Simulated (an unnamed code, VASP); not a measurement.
# Timings for AuSi63: HSE06 and more

The system is a supercell of composition AuSi63 with a charge of −1 per cell. A run at the HSE06 level (64 atoms, 1×1×1 shifted k mesh) needed 6.8 min in the unnamed code, on 7 threads of an Arm Neoverse V2.

Cell: 64 atoms, edges of 10.866 Å, angles of 90°, 20.04 Å³ per atom. Single points with forces, populations and analysis of states, run with the unnamed code. Settings: a 1×1×1 shifted k mesh; no spin polarisation; symmetry off. Each one ran with 7 threads of an Arm Neoverse V2.
- r²SCAN (plane waves to 500 eV with PAW): 45 s; gap 0.29 eV, largest force 0.129 eV/Å
- HSE06 (plane waves to 420 eV with PAW): 6.8 min; gap 0.62 eV, largest force 0.223 eV/Å

No ratio is drawn from the two times, since the runs differ in settings.

Starting cell: 64 atoms, edges of 10.866 Å, angles of 90°, 20.04 Å³ per atom. Its atoms' positions may differ from those above. Relaxation of the atoms, computed with the unnamed code. Further output: populations and analysis of states. Settings: plane waves to 420 eV with PAW; a 1×1×1 shifted k mesh; no spin polarisation; symmetry off. HSE06 took 29 s on one NVIDIA GB300 GPU and 8 threads of an Arm Neoverse V2. Result: gap 0.64 eV.

Cell: 64 atoms, edges of 10.866 Å, angles of 90°, 20.04 Å³ per atom. Single point with forces, stress and fields on a grid, run with VASP 6.6.1. Settings: plane waves to 400 eV with PAW (Au, Si); a 1×1×1 shifted k mesh; no spin polarisation; symmetry off; PBEsol with 1 MPI rank on an Intel Xeon Platinum 8259CL (Cascade Lake). Result: largest force 0.437 eV/Å.

The HSE06 (single point) run was launched with `dft run in.yaml --threads 7 --pin off --max-ram 13300MiB --runs-dir r --events-out ev --progress --plain`.

Each time is the wall time of a single run on a host shared with other jobs, which makes it rough. Other jobs may have used the GPU too. The unnamed code was a development build of December 2026, and later builds may differ in speed. Gaps lie between the cell's highest filled and lowest empty level on the k mesh. The results hold for the settings shown, and need not be converged.
